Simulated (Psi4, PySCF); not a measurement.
# The cost of calculations on C2H3O2

C2H3O2 (SMILES COC#[O+]) has 7 atoms, and is taken here with a charge of +1 and with spin multiplicity 3, which need not be its ground state. A run at the MP2/def2-TZVPD level (181 basis functions) took 3.7 min in PySCF, on 1 thread of an Arm Neoverse V1.

Neighbour distances: C–O 1.12 to 1.45 Å, C–H 1.09 Å. Single point, computed with PySCF 2.14.0. Settings: def2-TZVPD (181 functions); unrestricted. MP2 (4 frozen orbitals) took 3.7 min on 1 thread of an Arm Neoverse V1. Result: energy −227.41412 hartree, correlation energy −0.68877 hartree.

The geometry is the same as above. Single point, run with Psi4 1.11. Settings: def2-SVPD (110 functions); unrestricted; density fitting for correlation; B2PLYP (4 frozen orbitals). Result: energy −227.46794 hartree.

The MP2/def2-TZVPD run was launched with `OMP_NUM_THREADS=1 python calc.py`.

Times are wall-clock times, each measured once on a host shared with other jobs, which makes it rough. The results hold for the settings shown, and need not be converged.
